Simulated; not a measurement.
What HF and r²SCAN cost for AlSi2HBrCl

AlSi2HBrCl (SMILES [Cl][AlH][Si]#[Si]Br) has 6 atoms, and is taken here as neutral and with spin multiplicity 1. A run at the r²SCAN-D4/def2-SVP level (109 basis functions) finished in 1.4 s, on 2 threads of an Intel Xeon Platinum 8375C (Ice Lake). Every run below took under ten seconds.

Neighbour distances include: Si–Br 2.47 Å, Al–Cl 2.03 Å, Si–Si 2.22 Å, Al–Si 2.42 Å. Single points, run with an electronic-structure code. Each one ran with 2 threads of an Intel Xeon Platinum 8375C (Ice Lake).

Method     Basis                     Energy (hartree)  HOMO–LUMO gap (eV)  Wall time  Notes
r²SCAN-D4  def2-SVP (109 functions)  −3855.55421       0.90                1.4 s      no search from other starts
HF         STO-3G (55 functions)     −3810.02638       –                   0.50 s

No cost ratio is given, since the runs differ in settings.

The r²SCAN-D4/def2-SVP run was launched with:
    dft run input.yaml --threads 2 --pin off --max-ram 4350MiB --events-out events.jsonl --progress --plain --runs-dir runs

Times are wall-clock times, each measured once on a host shared with other jobs, which makes it rough. The times of the program are those of a development build of December 2026. Unless noted, its times include a search for a lower state from other starts. Results belong to these settings; their convergence is not shown here.
